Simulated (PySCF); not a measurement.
# C4H11B: results and run times by method

C4H11B (SMILES BCCCC) has 16 atoms, and is taken here as neutral and with spin multiplicity 1. An NMR calculation at the B3LYP/pcSseg-1 level (140 basis functions) took 11 s in PySCF, on 1 thread of an Arm Neoverse V1.

Neighbour distances: C–C 1.52 Å, B–C 1.56 Å, C–H 1.10 to 1.11 Å, B–H 1.21 Å. NMR calculations, run with PySCF 2.14.0 (with in-house routines). Settings: pcSseg-1 (140 functions); density fitting. Each run used 1 thread of an Arm Neoverse V1.

| Method | Mean C shielding (ppm) | Mean H shielding (ppm) | HOMO–LUMO gap (eV) | Wall time |
| --- | --- | --- | --- | --- |
| B97-D | 148.5 | 28.92 | 5.25 | 17 s |
| PBE | 148.6 | 28.60 | 5.02 | 17 s |
| B3LYP | 148.6 | 28.91 | 6.97 | 11 s |
| BHandHLYP | 155.5 | 29.08 | 9.77 | 11 s |
| PBE0 | 155.1 | 28.78 | 7.42 | 11 s |

With matching settings and hardware, PBE0 took about 0.67 times as long as PBE. A ratio under one can come from fewer iterations or a quieter host.

Each time is the wall time of a single run on a host shared with other jobs, which makes it rough. The results hold for the settings shown, and need not be converged.
